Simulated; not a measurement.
# The cost of calculations on C4H3BCl2

C4H3BCl2 (SMILES ClC1=CC(Cl)=CB1) has 10 atoms, and is taken here as neutral and with spin multiplicity 1. A run at the r²SCAN-D4/def2-SVP level (121 basis functions) took 1.3 s, on 2 threads of an Intel Xeon 6975P-C (Granite Rapids). Every run below took under ten seconds.

Neighbour distances include: C–Cl 1.70 to 1.71 Å, C–C 1.34 to 1.48 Å, B–C 1.54 to 1.60 Å, C–H 1.08 Å. Single points, run with an electronic-structure code. Each run used 2 threads of an Intel Xeon 6975P-C (Granite Rapids).
- r²SCAN-D4 (def2-SVP, 121 functions; no search from other starts): 1.3 s; energy −1098.83394 hartree, HOMO–LUMO gap 1.69 eV
- HF (STO-3G, 46 functions): 0.20 s; energy −1084.82338 hartree

No cost ratio is given, since the runs differ in settings.

The r²SCAN-D4/def2-SVP run was launched with `dft run input.yaml --threads 2 --pin off --max-ram 5220MiB --events-out events.jsonl --progress --plain --runs-dir runs`.

Times are wall-clock times, each measured once on a shared host, where other jobs can slow it. The times of the program are those of a development build of December 2026. Unless noted, its times include a search for a lower state from other starts. Results belong to these settings; their convergence is not shown here.
